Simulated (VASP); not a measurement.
# The cost of calculations on GaC2H6

The system is a periodic cell of composition GaC2H6. A run at the r²SCAN level (9 atoms, 1×1×1 k mesh) finished in 41 min in VASP, with 1 MPI rank on an AMD EPYC (Zen 5).

Starting cell: 9 atoms, edges of 15.000, 15.500 and 16.000 Å, angles of 90°. Relaxation of the atoms, run with VASP 6.6.1. Further output: populations. Settings: plane waves to 520 eV with PAW (C, Ga_d, H); a 1×1×1 k mesh; spin-polarised; symmetry off. PBE took 2.9 h with 1 MPI rank on an Intel Xeon. Result: gap 1.12 eV, net moment 1.00 μB.

Cell: 9 atoms, edges of 15.000, 15.500 and 16.000 Å, angles of 90°. Its atoms' positions may differ from those above. Single point with forces, stress and populations, run with VASP 6.6.1. Settings: plane waves to 580 eV with PAW (C, Ga_d, H); a 1×1×1 k mesh; spin-polarised; symmetry off. r²SCAN took 41 min with 1 MPI rank on an AMD EPYC (Zen 5). Result: gap 1.82 eV, largest force 0.065 eV/Å, net moment 1.00 μB.

The time of r²SCAN includes a first step with PBE, which took 15 min.

Each step of the r²SCAN run was launched with `mpirun -np 1 vasp_gam > vasp.out`.

Times are wall-clock times, each measured once on a host shared with other jobs, which makes it rough. Gaps lie between the cell's highest filled and lowest empty level on the k mesh. The results hold for the settings shown, and need not be converged.
